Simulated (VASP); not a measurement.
# What PBEsol and HSE06 cost for Li8HF7

The system is a periodic cell of composition Li8HF7. A run at the HSE06 level (64 atoms, 1×1×1 k mesh) needed 14 min in VASP, with 1 MPI rank on an Intel Xeon Platinum 8481C (Sapphire Rapids).

Cell: 64 atoms, space group P1, edges of 8.017 Å, angles of 90°, 8.05 Å³ per atom. Single points with forces and stress, computed with VASP 6.6.1. Settings: plane waves to 520 eV with PAW (F, H, Li_sv); no spin polarisation.

| Method | k mesh | Gap (eV) | Largest force (eV/Å) | Wall time | Hardware | Notes |
| --- | --- | --- | --- | --- | --- | --- |
| PBEsol | 1×1×1 shifted | 6.65 | 0.023 | 15 min | 1 MPI rank, Intel Xeon Platinum 8259CL (Cascade Lake) | symmetry off |
| r²SCAN | 1×1×1 | 7.83 | 0.069 | 15 min | 1 MPI rank, Intel Xeon Platinum 8259CL (Cascade Lake) |  |
| HSE06 | 1×1×1 | 8.48 | 0.040 | 14 min | 1 MPI rank, Intel Xeon Platinum 8481C (Sapphire Rapids) | PRECFOCK = Fast; also fields on a grid |

No ratio to PBEsol is drawn for r²SCAN or HSE06, since the runs differ in hardware or settings. The times of r²SCAN and HSE06 include a first step with PBE, which took 2.8 min and 3.2 min.

Each step of the HSE06 run was launched with `mpirun -np 1 vasp_gam > vasp.out`.

Times are wall-clock times, each measured once on a host shared with other jobs, which makes it rough. Gaps are read on the k mesh, which can miss the band edges. The 1×1×1 mesh is coarse, and a denser one would cost more. The results hold for the settings shown, and need not be converged.
